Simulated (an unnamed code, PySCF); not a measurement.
# What LDA and CCSD(T) cost for C4H8F2

C4H8F2 (SMILES CCC(F)CF) has 14 atoms, and is taken here as neutral and with spin multiplicity 1. A run at the CCSD(T)/def2-TZVPP level (298 basis functions) finished in 3.1 min in the unnamed code, on 4 threads of an Intel Xeon 6975P-C (Granite Rapids).

Neighbour distances: C–F 1.38 to 1.39 Å, C–C 1.50 to 1.52 Å, C–H 1.09 to 1.10 Å. Single points, computed with the unnamed code. Hardware for each run: 4 threads of an Intel Xeon 6975P-C (Granite Rapids).

| Method | Basis | Energy (hartree) | Correlation energy (hartree) | HOMO–LUMO gap (eV) | Dipole (D) | Wall time | Notes |
| --- | --- | --- | --- | --- | --- | --- | --- |
| LDA | def2-TZVPP (298 functions) | −354.31756 | – | 7.83 | – | 1.1 s |  |
| revPBE-D4 | def2-TZVPP (298 functions) | −356.98270 | – | 7.83 | – | 1.6 s |  |
| B97M-V | def2-TZVPP (298 functions) | −357.00485 | – | 8.54 | – | 4.8 s |  |
| r²SCAN-D4 | def2-TZVPP (298 functions) | −356.89441 | – | 8.95 | 2.83 | 2.8 s | also forces |
| CAM-B3LYP-D4 | def2-TZVPP (298 functions) | −356.94792 | – | 12.56 | – | 2.8 s |  |
| HSE06-D4 | def2-TZVPP (298 functions) | −356.67841 | – | 9.53 | – | 2.6 s |  |
| PBE0-D4 | def2-TZVPP (298 functions) | −356.69683 | – | 10.31 | – | 2.4 s |  |
| PBE-QIDH | def2-TZVPP (298 functions) | −356.64554 | – | – | – | 4.6 s | 6 frozen orbitals |
| MP2 | def2-QZVPP (582 functions) | −356.44976 | −1.28057 | – | – | 21 s | 6 frozen orbitals |
| RPA@PBE | def2-TZVPP (298 functions) | −356.98858 | −1.90030 | – | – | 4.4 s | 6 frozen orbitals |
| CCSD(T) | def2-TZVPP (298 functions) | −356.42785 | −1.27461 | – | – | 3.1 min | 6 frozen orbitals |

At the same numerical settings on the same kind of machine, PBE-QIDH/def2-TZVPP took about 4.2 times as long as LDA/def2-TZVPP, RPA@PBE/def2-TZVPP about 3.9 times and CCSD(T)/def2-TZVPP about 170 times. No ratio to LDA/def2-TZVPP is drawn for r²SCAN-D4/def2-TZVPP or MP2/def2-QZVPP, since the runs differ in settings.

Another geometry was used too. Neighbour distances: C–F 1.37 to 1.38 Å, C–C 1.52 to 1.53 Å, C–H 1.09 to 1.10 Å. NMR calculations, run with PySCF 2.14.0 (with in-house routines). Settings: pcSseg-1 (142 functions); density fitting. Hardware for each run: 1 thread of an Intel Xeon at 2.5 GHz.

| Method | Mean C shielding (ppm) | Mean H shielding (ppm) | HOMO–LUMO gap (eV) | Notes |
| --- | --- | --- | --- | --- |
| B97-D | 123.8 | 29.16 | 8.29 | also field gradients |
| PBE0 | 130.5 | 29.08 | 10.74 |  |

The CCSD(T)/def2-TZVPP run was launched with `dft run in.yaml --threads 4 --pin off --events-out ev --progress --plain --max-ram 11315MiB`.

Times are wall-clock times, each measured once on a host shared with other jobs, which makes it rough. The unnamed code was a development build of December 2026, and later builds may differ in speed. Unless noted, its times include a search for a lower state from other starts. Results belong to these settings; their convergence is not shown here.
